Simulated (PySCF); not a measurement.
# La2: results and run times by method

La2 has 2 atoms, and is taken here with a charge of −1 and with spin multiplicity 2. A run at the TPSSh level (64 basis functions) finished in 3.5 s in PySCF, on 2 threads of an Arm Neoverse V1, building on an earlier run.

Neighbour distances: La–La 2.98 Å. Single points with forces, run with PySCF 2.14.0. Settings: La def2-SVP with ECP46 (64 functions); unrestricted; density fitting; started from an earlier run. Each one ran with 2 threads of an Arm Neoverse V1.
- PBE: 2.7 s; energy −63.08576 hartree
- M06-L: 9.0 s; energy −63.01524 hartree
- r²SCAN: 5.9 s; energy −63.07075 hartree
- TPSSh: 3.5 s; energy −63.04051 hartree

No ratio to PBE is drawn for M06-L, r²SCAN or TPSSh, because of a start from an earlier run. The highest filled level lies above zero in at least one run, where the extra charge is then held only by the finite basis. ⟨S²⟩ of the unrestricted determinant reaches 1.98, against 0.75 for a pure spin state.

The TPSSh run was launched with `OMP_NUM_THREADS=2 python run.py`.

Each time is the wall time of a single run on a shared host, where other jobs can slow it. Results belong to these settings; their convergence is not shown here.
